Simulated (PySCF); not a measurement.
# C7H12BNO at 2 levels of theory: results, times and hardware

C7H12BNO (SMILES [BH3-][n+]1ccccc1COC) has 22 atoms, and is taken here as neutral and with spin multiplicity 1. An NMR calculation at the PBE0/pcSseg-1 level (230 basis functions) finished in 84 s in PySCF, on 1 thread of an Arm Neoverse N1. Every run below took under five minutes.

Neighbour distances include: C–O 1.40 Å, C–N 1.34 to 1.35 Å, B–N 1.61 Å, C–C 1.39 to 1.50 Å. NMR calculations, run with PySCF 2.14.0 (with in-house routines). Settings: pcSseg-1 (230 functions); density fitting. Hardware for each run: 1 thread of an Arm Neoverse N1.

| Method | Mean C shielding (ppm) | Mean H shielding (ppm) | HOMO–LUMO gap (eV) | Wall time | Notes |
| --- | --- | --- | --- | --- | --- |
| PBE0 | 61.2 | 26.13 | 5.73 | 84 s | continuum solvent, chloroform |
| ωB97X-D | 61.2 | 26.30 | 8.90 | 2.0 min |  |

No ratio is drawn from the two times, since the runs differ in settings.

Times are wall-clock times, each measured once on a shared host, where other jobs can slow it. The results hold for the settings shown, and need not be converged.
